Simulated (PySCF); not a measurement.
# Timings for CH4Br: r²SCAN and ωB97X

CH4Br (SMILES C[BrH+]) has 6 atoms, and is taken here with a charge of +1 and with spin multiplicity 1. A run at the ωB97X-D3(BJ)/def2-TZVP level (103 basis functions) took 1.9 s in PySCF, on 1 thread of an Intel Xeon Platinum 8488C (Sapphire Rapids).

Neighbour distances: C–Br 1.98 Å, Br–H 1.44 Å, C–H 1.10 Å. Single points, run with PySCF 2.14.0 (with in-house routines). Settings: density fitting. Hardware for each run: 1 thread of an Intel Xeon Platinum 8488C (Sapphire Rapids).
- r²SCAN-D3(BJ) (ma-def2-SVP, 74 functions; continuum solvent, tetrahydrofuran): 2.2 s; energy −2614.03904 hartree, HOMO–LUMO gap 6.58 eV
- ωB97X-D3(BJ) (def2-TZVP, 103 functions; continuum solvent, diethylether): 1.9 s; energy −2614.36424 hartree, HOMO–LUMO gap 13.23 eV

No ratio is drawn from the two times, since the runs differ in settings.

Each time is the wall time of a single run on a shared host, where other jobs can slow it. Results belong to these settings; their convergence is not shown here.
